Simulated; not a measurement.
# MoH2SO2F2: results and run times by method

MoH2SO2F2 (SMILES [OH][Mo]([OH])([F])([F])=[S]) has 8 atoms, and is taken here as neutral and with spin multiplicity 1. A run at the CCSD(T)/def2-TZVPP level (250 basis functions) took 9.0 min, on 4 threads of an Arm Neoverse V1. Every run below took under ten minutes.

Neighbour distances: Mo–S 2.08 Å, Mo–F 1.85 to 1.87 Å, Mo–O 1.85 to 1.89 Å, O–H 0.96 Å. Single points, computed with an electronic-structure code. Settings: core potential. Hardware for each run: 4 threads of an Arm Neoverse V1.

| Method | Basis | Energy (hartree) | Correlation energy (hartree) | HOMO–LUMO gap (eV) | Dipole (D) | Wall time | Notes |
| --- | --- | --- | --- | --- | --- | --- | --- |
| LDA | def2-TZVPP (250 functions) | −814.33579 | – | 2.76 | – | 1.9 s |  |
| revPBE-D4 | def2-TZVPP (250 functions) | −818.02559 | – | 2.81 | – | 3.0 s |  |
| B97M-V | def2-TZVPP (250 functions) | −817.91166 | – | 3.18 | – | 13 s |  |
| r²SCAN-D4 | def2-TZVPP (250 functions) | −817.99949 | – | 3.11 | 2.39 | 7.5 s | also forces |
| HSE06-D4 | def2-TZVPP (250 functions) | −817.58935 | – | 4.10 | – | 4.8 s |  |
| PBE0-D4 | def2-TZVPP (250 functions) | −817.61153 | – | 4.88 | – | 4.6 s |  |
| r²SCAN0-D4 | def2-TZVPP (250 functions) | −817.85125 | – | 5.10 | – | 8.0 s |  |
| B2PLYP | def2-TZVPP (250 functions) | −817.71240 | – | – | – | 10 s | 9 frozen orbitals |
| MP2 | def2-QZVPP (439 functions) | −817.06550 | −1.93370 | – | – | 27 s | 9 frozen orbitals |
| RPA@PBE | def2-TZVPP (250 functions) | −817.55455 | −2.57400 | – | – | 9.5 s | 9 frozen orbitals |
| CCSD(T) | def2-TZVPP (250 functions) | −816.90875 | −1.81050 | – | – | 9.0 min | 9 frozen orbitals |

At the same numerical settings on the same kind of machine, B2PLYP/def2-TZVPP took about 5.2 times as long as LDA/def2-TZVPP, RPA@PBE/def2-TZVPP about 5.0 times and CCSD(T)/def2-TZVPP about 280 times. No ratio to LDA/def2-TZVPP is drawn for r²SCAN-D4/def2-TZVPP or MP2/def2-QZVPP, since the runs differ in settings.

Another geometry was used too. Neighbour distances: Mo–S 2.08 Å, Mo–F 1.84 to 1.90 Å, Mo–O 1.86 Å, O–H 0.96 Å. Single points, run with an electronic-structure code. Settings: core potential.

| Method | Basis | Energy (hartree) | Correlation energy (hartree) | HOMO–LUMO gap (eV) | Dipole (D) | Wall time | Hardware | Notes |
| --- | --- | --- | --- | --- | --- | --- | --- | --- |
| PBE-D4 | def2-TZVPP (250 functions) | −817.66868 | – | 2.58 | 2.15 | 5.5 s | 2 threads, AMD EPYC 7R13 (Zen 3) | also forces |
| MP2 | def2-QZVPP (439 functions) | −817.06502 | −1.93312 | – | – | 9.5 s | 1 × NVIDIA H100 + 2 threads, AMD EPYC 7R13 (Zen 3) | 9 frozen orbitals |
| CCSD(T) | def2-TZVPP (250 functions) | −816.90836 | −1.80991 | – | – | 16 s | 1 × NVIDIA H100 + 2 threads, AMD EPYC 7R13 (Zen 3) | 9 frozen orbitals |

No ratio to PBE-D4/def2-TZVPP is drawn for MP2/def2-QZVPP or CCSD(T)/def2-TZVPP, since the runs differ in hardware and settings.

Neighbour distances at the start: Mo–S 2.16 Å, Mo–F 1.81 Å, Mo–O 1.74 Å, O–H 0.96 Å. Geometry optimisation, computed with an electronic-structure code. Settings: def2-TZVP (213 functions); core potential. PBE0-D4 took 1.7 min on one NVIDIA H100 GPU and 2 threads of an AMD EPYC 7R13 (Zen 3). Result: energy −817.59945 hartree, dipole 2.06 D.

The CCSD(T)/def2-TZVPP (CPU) run was launched with `dft run in.yaml --threads 4 --pin off --events-out ev --progress --plain --max-ram 11315MiB`.

Times are wall-clock times, each measured once on a host shared with other jobs, which makes it rough. Other jobs may have used the GPU too. The times of the program are those of a development build of December 2026. Unless noted, its times include a search for a lower state from other starts. The results hold for the settings shown, and need not be converged.
